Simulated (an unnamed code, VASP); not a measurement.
# YScO3: PBEsol and r²SCAN

The system is a crystal of composition YScO3. A relaxation of cell and atoms at the r²SCAN+rVV10 level (5 atoms, 8×8×8 k mesh) took 2.1 min in the unnamed code, on 2 threads of an Arm Neoverse V2.

Starting cell: 5 atoms, space group R3m, edges of 7.858 Å, angles of 24.6°, 14.75 Å³ per atom. Relaxation of cell and atoms, computed with the unnamed code. Settings: plane waves to 500 eV with PAW; an 8×8×8 k mesh; no spin polarisation. r²SCAN+rVV10 took 2.1 min on 2 threads of an Arm Neoverse V2. Result: relaxed volume 13.93 Å³/atom, gap 4.67 eV.

The cell is the same as at the start above. Single point with forces and stress, computed with VASP 6.6.1. Settings: plane waves to 600 eV with PAW (O, Sc_sv, Y_sv); an 8×8×8 k mesh; no spin polarisation; PBEsol. Result: gap 4.30 eV, pressure 0.3 GPa, largest force 0.063 eV/Å.

The r²SCAN+rVV10 run was launched with `dft run input.yaml --threads 2 --pin off --max-ram 2211MiB --backend cpu --events-out ev --progress --plain --runs-dir out`.

Each time is the wall time of a single run on a host shared with other jobs, which makes it rough. The unnamed code was a development build of December 2026, and later builds may differ in speed. Gaps are read on the k mesh, which can miss the band edges. Results belong to these settings; their convergence is not shown here.
